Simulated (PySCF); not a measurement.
# C6H11F3Ge at 2 levels of theory: results, times and hardware

C6H11F3Ge (SMILES FC(F)(F)C[CH]1CC[CH2][GeH2]1) has 21 atoms, and is taken here as neutral and with spin multiplicity 1. An NMR calculation at the PBE0/pcSseg-1 level (249 basis functions) finished in 2.0 min in PySCF, on 1 thread of an Arm Neoverse N1. Every run below took under five minutes.

Neighbour distances include: Ge–C 1.97 to 1.99 Å, C–F 1.34 Å, C–C 1.51 to 1.54 Å, Ge–H 1.54 Å. NMR calculations, computed with PySCF 2.14.0 (with in-house routines). Settings: pcSseg-1 (249 functions); density fitting. Each run used 1 thread of an Arm Neoverse N1.
- PBE0 (also field gradients): 2.0 min; mean C shielding 139.0 ppm, mean H shielding 29.29 ppm, HOMO–LUMO gap 8.88 eV
- WP04: 1.8 min; mean C shielding 124.5 ppm, mean H shielding 29.70 ppm, HOMO–LUMO gap 8.42 eV

No ratio is drawn from the two times, since the runs differ in settings.

Times are wall-clock times, each measured once on a shared host, where other jobs can slow it. Results belong to these settings; their convergence is not shown here.
